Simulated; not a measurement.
# What PBE and PBE0 cost for Au4H3

Au4H3 has 7 atoms, and is taken here as neutral and with spin multiplicity 2. A run at the PBE0-D4/def2-TZVP level (178 basis functions) took 8.0 s, on 4 threads of an Arm Neoverse V2, building on an earlier run. Every run below took under a minute.

Neighbour distances: Au–Au 2.66 to 2.70 Å, Au–H 1.62 to 1.81 Å. Single points, run with an electronic-structure code. Settings: def2-TZVP (178 functions); unrestricted; no search from other starts; core potential; started from an earlier run. Hardware for each run: 4 threads of an Arm Neoverse V2.
- PBE-D4: 4.5 s; energy −544.95882 hartree
- r²SCAN-D4: 10 s; energy −545.02256 hartree
- PBE0-D4: 8.0 s; energy −544.75493 hartree

No ratio to PBE-D4 is drawn for r²SCAN-D4 or PBE0-D4, because of a start from an earlier run.

The PBE0-D4 run was launched with `dft run in.yaml --threads 4 --pin off --events-out ev --progress --plain --max-ram 3916MiB`.

Each time is the wall time of a single run on a host shared with other jobs, which makes it rough. The times of the program are those of a development build of December 2026. Results belong to these settings; their convergence is not shown here.
